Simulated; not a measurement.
# Na2Cl: results and run times by method

Na2Cl has 3 atoms, and is taken here with a charge of +1 and with spin multiplicity 1. A run at the CCSD(T)/def2-TZVPP level (106 basis functions) finished in 2.1 s, on 4 threads of an Arm Neoverse V1, building on an earlier run. Every run below took under ten seconds.

Neighbour distances: Na–Cl 2.53 Å, Na–Na 3.24 Å. Single points, computed with an electronic-structure code. Each run used 4 threads of an Arm Neoverse V1.
- PBE-D4 (def2-TZVP, 101 functions; no search from other starts; started from an earlier run): 0.75 s; energy −784.28102 hartree, HOMO–LUMO gap 3.63 eV
- r²SCAN-D4 (def2-TZVP, 101 functions; no search from other starts; started from an earlier run): 1.7 s; energy −784.61695 hartree, HOMO–LUMO gap 4.61 eV
- PBE0-D4 (def2-TZVP, 101 functions): 0.80 s; energy −784.34978 hartree, HOMO–LUMO gap 5.57 eV
- CCSD(T) (def2-TZVPP, 106 functions; 7 frozen orbitals; no search from other starts; started from an earlier run): 2.1 s; energy −783.71653 hartree, correlation energy −0.56414 hartree

No ratio to PBE-D4/def2-TZVP is drawn for r²SCAN-D4/def2-TZVP, PBE0-D4/def2-TZVP or CCSD(T)/def2-TZVPP, because of different settings or a start from an earlier run.

The CCSD(T)/def2-TZVPP run was launched with `dft run in.yaml --threads 4 --pin off --events-out ev --progress --plain --max-ram 3916MiB`.

Each time is the wall time of a single run on a host shared with other jobs, which makes it rough. The times of the program are those of a development build of December 2026. Unless noted, its times include a search for a lower state from other starts. The results hold for the settings shown, and need not be converged.
